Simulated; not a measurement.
# GaSi2H2OCl: results and run times by method

GaSi2H2OCl has 7 atoms, and is taken here as neutral and with spin multiplicity 3, which need not be its ground state. A run at the PBE0/def2-TZVPD level (244 basis functions) needed 14 s, on 2 threads of an Intel Xeon 6975P-C (Granite Rapids). Every run below took under a minute.

Neighbour distances include: Ga–O 1.85 Å, Si–Cl 2.07 Å, Si–Si 2.24 Å, Si–O 1.62 Å. Single point, computed with an electronic-structure code. Settings: def2-TZVPD (244 functions); unrestricted. PBE0 took 14 s on 2 threads of an Intel Xeon 6975P-C (Granite Rapids). Result: energy −3039.82825 hartree.

Another geometry was used too. Neighbour distances include: Ga–O 1.91 Å, Si–Cl 2.04 Å, Si–Si 2.29 Å, Si–O 1.58 Å. Single point, computed with an electronic-structure code. Settings: def2-SVP (110 functions); unrestricted; no search from other starts. r²SCAN-D4 took 3.6 s on 2 threads of an Intel Xeon 6975P-C (Granite Rapids). Result: energy −3039.72404 hartree.

The PBE0/def2-TZVPD run was launched with `dft run input.yaml --threads 2 --pin off --max-ram 4350MiB --events-out events.jsonl --progress --plain --runs-dir runs`.

Times are wall-clock times, each measured once on a shared host, where other jobs can slow it. The times of the program are those of a development build of December 2026. Unless noted, its times include a search for a lower state from other starts. The results hold for the settings shown, and need not be converged.
